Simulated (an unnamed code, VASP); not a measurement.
# Timings for YAuGe: PBE and HSE06

The system is a crystal of composition YAuGe. A run at the HSE06 level (6 atoms, 3×3×1 k mesh) needed 13 min in VASP, with 1 MPI rank on an AMD EPYC 7R13 (Zen 3).

Starting cell: 6 atoms, space group P4/nmm, edges of 4.382, 4.382 and 7.531 Å, angles of 90°, 24.10 Å³ per atom. Relaxation of cell and atoms, run with the unnamed code. Further output: DOS, Bader charges, populations and fields on a grid. Settings: plane waves to 420 eV with PAW; a 6×6×4 k mesh; no spin polarisation; started from an earlier run. PBE result: relaxed volume 21.44 Å³/atom, no gap.

The cell is the same as at the start above. Single point with forces and stress, computed with VASP 6.6.1. Settings: plane waves to 410 eV with PAW (Au, Ge_d, Y_sv); a 3×3×1 k mesh; no spin polarisation. HSE06 took 13 min with 1 MPI rank on an AMD EPYC 7R13 (Zen 3). Result: no gap, pressure −9.4 GPa, largest force 0.851 eV/Å.

The forces show that the atoms are well away from equilibrium. The time of HSE06 includes a first step with PBE, which took 20 s. A busy host probably lengthened the run of HSE06.

Each step of the HSE06 run was launched with `mpirun -np 1 vasp_std > vasp.out`.

Times are wall-clock times, each measured once on a shared host, where other jobs can slow it. The 3×3×1 mesh is coarse, and a denser one would cost more. The results hold for the settings shown, and need not be converged.
